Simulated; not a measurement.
Timings for TlP2HO7: PBE and r²SCAN

The system is a periodic cell of composition TlP2HO7. A run at the r²SCAN level (44 atoms, 4×3×3 k mesh) finished in 6.3 min, on 1 thread of an Arm Neoverse V2.

Cell: 44 atoms, space group P2_1/c, edges of 7.340, 9.171 and 10.010 Å, angles of 90°, 118.5° and 90°, 13.45 Å³ per atom. Single points with forces, stress, populations and field gradients, run with an electronic-structure code. Settings: a 4×3×3 k mesh; no spin polarisation. Each run used 1 thread of an Arm Neoverse V2.

Method  Basis        Gap (eV)  Pressure (GPa)  Largest force (eV/Å)  Wall time
PBE     PAW, 420 eV  1.92      0.7             0.223                 3.6 min
r²SCAN  PAW, 500 eV  2.36      −4.6            0.585                 6.3 min

No cost ratio is given, since the runs differ in settings.

The r²SCAN run was launched with:
    dft run input.yaml --threads 1 --pin off --max-ram 3072MiB --backend cpu --events-out ev --progress --plain --runs-dir out

Each time is the wall time of a single run on a shared host, where other jobs can slow it. The program was a development build of December 2026, and later builds may differ in speed. Gaps are read on the k mesh, which can miss the band edges. The results hold for the settings shown, and need not be converged.
